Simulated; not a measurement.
# LuLaO3: results and run times by method

The system is a crystal of composition LuLaO3. A run at the HSE06 level (15 atoms, 4×4×2 k mesh) took 2.5 min, on one NVIDIA H100 GPU and 2 threads of an AMD EPYC 7R13 (Zen 3). Every run below took under five minutes.

Cell: 15 atoms, space group Cm, edges of 7.409, 7.409 and 8.791 Å, angles of 99.9°, 99.9° and 27.8°, 14.77 Å³ per atom. Single points with forces, stress and bands on a path, computed with an electronic-structure code. Settings: no spin polarisation. Hardware for each run: one NVIDIA H100 GPU and 2 threads of an AMD EPYC 7R13 (Zen 3).

| Method | Basis | k mesh | Gap (eV) | Pressure (GPa) | Largest force (eV/Å) | Wall time |
| --- | --- | --- | --- | --- | --- | --- |
| PBE | PAW, 420 eV | 8×8×4 | 3.35 | 2.6 | 0.134 | 17 s |
| r²SCAN | PAW, 500 eV | 8×8×4 | 3.77 | 0.0 | 0.006 | 19 s |
| HSE06 | PAW, 420 eV | 4×4×2 | 4.86 | 0.0 | 0.242 | 2.5 min |
| PBE0 | PAW, 420 eV | 4×4×2 | 5.61 | 0.1 | 0.237 | 2.4 min |

No ratio to PBE is drawn for r²SCAN, HSE06 or PBE0, since the runs differ in settings.

Starting cell: 15 atoms, space group Cm, edges of 7.475, 7.475 and 8.832 Å, angles of 100.1°, 100.1° and 27.8°, 15.07 Å³ per atom. Relaxation of cell and atoms, computed with an electronic-structure code. Settings: plane waves to 500 eV with PAW; a 6×6×4 k mesh; no spin polarisation. r²SCAN took 42 s on one NVIDIA H100 GPU and 2 threads of an AMD EPYC 7R13 (Zen 3). Result: relaxed volume 14.77 Å³/atom, gap 3.78 eV.

Times are wall-clock times, each measured once on a host shared with other jobs, which makes it rough. Other jobs may have used the GPU too. The times of the program are those of a development build of December 2026. Gaps are read on the k mesh, which can miss the band edges. Results belong to these settings; their convergence is not shown here.
